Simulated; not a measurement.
# Timings for C3H9Al: LDA, CCSD(T) and more

C3H9Al (SMILES C[CH2][AlH][CH3]) has 13 atoms, and is taken here as neutral and with spin multiplicity 1. A run at the CCSD(T)/def2-TZVPP level (261 basis functions) needed 52 s, on 4 threads of an Intel Xeon at 2.8 GHz. Every run below took under a minute.

Neighbour distances: Al–C 1.95 to 1.96 Å, C–C 1.53 Å, Al–H 1.60 Å, C–H 1.09 to 1.10 Å. Single points, run with an electronic-structure code. Each run used 4 threads of an Intel Xeon at 2.8 GHz.

| Method | Basis | Energy (hartree) | Correlation energy (hartree) | HOMO–LUMO gap (eV) | Dipole (D) | Wall time | Notes |
| --- | --- | --- | --- | --- | --- | --- | --- |
| LDA | def2-TZVPP (261 functions) | −359.99092 | – | 4.31 | – | 1.0 s |  |
| revPBE-D4 | def2-TZVPP (261 functions) | −362.14512 | – | 4.52 | – | 1.6 s |  |
| B97M-V | def2-TZVPP (261 functions) | −362.16226 | – | 4.93 | – | 5.5 s |  |
| r²SCAN-D4 | def2-TZVPP (261 functions) | −362.10800 | – | 5.05 | 0.65 | 3.0 s | also forces |
| HSE06-D4 | def2-TZVPP (261 functions) | −361.93651 | – | 5.70 | – | 2.3 s |  |
| PBE0-D4 | def2-TZVPP (261 functions) | −361.95123 | – | 6.47 | – | 2.0 s |  |
| r²SCANh-D4 | def2-TZVPP (261 functions) | −362.10290 | – | 5.76 | – | 3.1 s |  |
| PBE-QIDH | def2-TZVPP (261 functions) | −361.84146 | – | – | – | 3.7 s | 8 frozen orbitals |
| MP2 | def2-QZVPP (511 functions) | −361.48199 | −0.65961 | – | – | 16 s | 8 frozen orbitals |
| RPA@PBE | def2-TZVPP (261 functions) | −361.86243 | −1.09308 | – | – | 5.5 s | 8 frozen orbitals |
| CCSD(T) | def2-TZVPP (261 functions) | −361.50668 | −0.69732 | – | – | 52 s | 8 frozen orbitals |

On like hardware and at like settings, PBE-QIDH/def2-TZVPP took about 3.7 times as long as LDA/def2-TZVPP, RPA@PBE/def2-TZVPP about 5.5 times and CCSD(T)/def2-TZVPP about 52 times. No ratio to LDA/def2-TZVPP is drawn for r²SCAN-D4/def2-TZVPP or MP2/def2-QZVPP, since the runs differ in settings.

The CCSD(T)/def2-TZVPP run was launched with `dft run in.yaml --threads 4 --pin off --events-out ev --progress --plain --max-ram 10444MiB`.

Each time is the wall time of a single run on a host shared with other jobs, which makes it rough. The program was a development build of December 2026, and later builds may differ in speed. Unless noted, its times include a search for a lower state from other starts. Results belong to these settings; their convergence is not shown here.
